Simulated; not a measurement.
# ZrH2Cl4 at 2 levels of theory: results, times and hardware

ZrH2Cl4 has 7 atoms, and is taken here as neutral and with spin multiplicity 1. A geometry optimisation at the B3LYP/def2-SVP level (113 basis functions) took 31 s, on 2 threads of an Intel Xeon Platinum 8488C (Sapphire Rapids). Every run below took under a minute.

Neighbour distances at the start: Zr–Cl 2.33 to 2.35 Å, Zr–H 1.85 Å, Cl–H 1.34 Å. No bond of normal length joins ZrHCl3 and HCl, which come within 1.86 Å. Geometry optimisation, run with an electronic-structure code. Settings: def2-SVP (113 functions); core potential. B3LYP took 31 s on 2 threads of an Intel Xeon Platinum 8488C (Sapphire Rapids). Result: energy −1888.77757 hartree, dipole 1.85 D.

Neighbour distances at the start: Zr–Cl 2.35 to 2.36 Å, Zr–H 1.85 Å, Cl–H 1.34 Å. No bond of normal length joins ZrHCl3 and HCl, which come within 1.86 Å. Geometry optimisation, computed with an electronic-structure code. Settings: def2-SVP (113 functions); core potential. BLYP took 14 s on 4 threads of an Arm Neoverse V1. Result: energy −1888.64991 hartree, dipole 2.11 D.

The B3LYP run was launched with `dft run input.yaml --threads 2 --pin off --max-ram 3072MiB --backend cpu --events-out ev --progress --plain --runs-dir out`.

Times are wall-clock times, each measured once on a shared host, where other jobs can slow it. The program was a development build of December 2026, and later builds may differ in speed. Unless noted, its times include a search for a lower state from other starts. Results belong to these settings; their convergence is not shown here.
